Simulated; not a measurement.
# How long does CCSDTQ take for GeNH?

GeNH has 3 atoms, and is taken here with a charge of +1 and with spin multiplicity 4, which need not be its ground state. A run at the CCSDTQ/cc-pVDZ level (46 basis functions) took 41 s, on one NVIDIA H100 GPU and 2 threads of an AMD EPYC 7R13 (Zen 3).

Neighbour distances: Ge–N 1.89 Å, Ge–H 1.60 Å. Single points, run with an electronic-structure code. Settings: cc-pVDZ (46 functions); unrestricted.

| Method | Energy (hartree) | Correlation energy (hartree) | Wall time | Hardware | Notes |
| --- | --- | --- | --- | --- | --- |
| LDA | −2128.18675 | – | 1.2 s | 1 thread, AMD EPYC 7R13 (Zen 3) |  |
| PBE | −2131.44451 | – | 2.2 s | 1 thread, AMD EPYC 7R13 (Zen 3) |  |
| r²SCAN | −2131.78338 | – | 2.3 s | 1 thread, AMD EPYC 7R13 (Zen 3) | also forces |
| HF | −2129.96303 | – | 1.7 s | 1 thread, AMD EPYC 7R13 (Zen 3) |  |
| B3LYP | −2131.87102 | – | 1.4 s | 1 thread, AMD EPYC 7R13 (Zen 3) |  |
| PBE0 | −2131.49845 | – | 1.6 s | 1 thread, AMD EPYC 7R13 (Zen 3) | also forces |
| ωB97M-V | −2131.69181 | – | 6.0 s | 1 thread, AMD EPYC 7R13 (Zen 3) | also forces |
| B2PLYP | −2131.35897 | – | 1.9 s | 1 thread, AMD EPYC 7R13 (Zen 3) | 15 frozen orbitals |
| RPA@PBE | −2130.24161 | −0.31866 | 3.0 s | 1 thread, AMD EPYC 7R13 (Zen 3) | 15 frozen orbitals |
| CCSD(T) | −2130.14786 | −0.18483 | 6.0 s | 1 thread, AMD EPYC 7R13 (Zen 3) | 15 frozen orbitals; also forces |
| CCSDT(Q) | −2130.14968 | −0.18665 | 14 s | 1 thread, AMD EPYC 7R13 (Zen 3) | 15 frozen orbitals |
| CCSDTQ | −2130.14969 | −0.18666 | 41 s | 1 × NVIDIA H100 + 2 threads, AMD EPYC 7R13 (Zen 3) | 15 frozen orbitals |

No ratio to PBE is drawn for the higher levels, because of different hardware or settings or searches for a lower state. CCSDTQ lies 1.83 millihartree below CCSD(T).

The CCSDTQ run was launched with `dft run in.yaml --threads 2 --pin off --events-out ev --progress --plain --max-ram 24576MiB --backend cuda --devices 0, --max-vram 18GiB`.

Each time is the wall time of a single run on a host shared with other jobs, which makes it rough. Other jobs may have used the GPU too. The times of the program are those of a development build of December 2026. Unless noted, its times include a search for a lower state from other starts. Results belong to these settings; their convergence is not shown here.
